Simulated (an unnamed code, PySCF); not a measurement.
Timings for C5H4N4: r²SCAN and more

C5H4N4 (SMILES C=Cn1ncc(C#N)n1) has 13 atoms, and is taken here as neutral and with spin multiplicity 1. An NMR calculation at the PBE0/pcSseg-1 level (173 basis functions) finished in PySCF.

Neighbour distances: N–N 1.31 to 1.32 Å, C–N 1.15 to 1.39 Å, C–C 1.32 to 1.42 Å, C–H 1.07 to 1.08 Å. Single points, computed with the unnamed code. Each one ran with 4 threads of an Arm Neoverse V2.

Method     Basis                     Energy (hartree)  Wall time  Notes
r²SCAN-D4  def2-SVP (146 functions)  −411.33359        1.9 s      no search from other starts
HF         STO-3G (49 functions)     −404.20616        0.18 s

No ratio is drawn from the two times, since the runs differ in settings.

Another geometry was used too. Neighbour distances: N–N 1.31 to 1.32 Å, C–N 1.15 to 1.39 Å, C–C 1.32 to 1.41 Å, C–H 1.07 to 1.08 Å. NMR calculation with field gradients and fields on a grid, computed with PySCF 2.14.0 (with in-house routines). Settings: pcSseg-1 (173 functions); density fitting; PBE0. Result: mean C shielding 57.6 ppm, mean H shielding 24.71 ppm, HOMO–LUMO gap 5.73 eV.

The r²SCAN-D4/def2-SVP run was launched with:
    dft run input.yaml --threads 4 --pin off --max-ram 7830MiB --events-out events.jsonl --progress --plain --runs-dir runs

Times are wall-clock times, each measured once on a host shared with other jobs, which makes it rough. The times of the unnamed code are those of a development build of December 2026. Unless noted, its times include a search for a lower state from other starts. The results hold for the settings shown, and need not be converged.
